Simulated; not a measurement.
# Timings for AlSiH5O2: PBE and CAM-B3LYP

AlSiH5O2 has 9 atoms, and is taken here as neutral and with spin multiplicity 1. A geometry optimisation at the CAM-B3LYP-D4/def2-SVP level (89 basis functions) took 20 s, on 2 threads of an Intel Xeon 6975P-C (Granite Rapids). Every run below took under a minute.

Neighbour distances at the start: Si–O 1.67 Å, Al–O 1.68 Å, Si–H 1.48 to 1.49 Å, O–H 0.95 to 0.98 Å. No bond of normal length joins AlHO and SiH4O, which come within 2.76 Å. Geometry optimisation, run with an electronic-structure code. Settings: def2-SVP (89 functions). CAM-B3LYP-D4 took 20 s on 2 threads of an Intel Xeon 6975P-C (Granite Rapids). Result: energy −685.13318 hartree, dipole 0.74 D.

Neighbour distances at the start: Si–O 1.69 Å, Al–O 1.73 Å, Si–H 1.50 Å, O–H 0.97 to 0.99 Å. No bond of normal length joins AlHO and SiH4O, which come within 2.77 Å. Geometry optimisation, run with an electronic-structure code. Settings: 6-31G* (78 functions). PBE-D4 took 27 s on 1 thread of an AMD EPYC 7R43 (Zen 3). Result: energy −684.95741 hartree, dipole 0.62 D.

The CAM-B3LYP-D4/def2-SVP run was launched with `dft run input.yaml --threads 2 --pin off --max-ram 3072MiB --backend cpu --events-out ev --progress --plain --runs-dir out`.

Each time is the wall time of a single run on a shared host, where other jobs can slow it. The program was a development build of December 2026, and later builds may differ in speed. Unless noted, its times include a search for a lower state from other starts. Results belong to these settings; their convergence is not shown here.
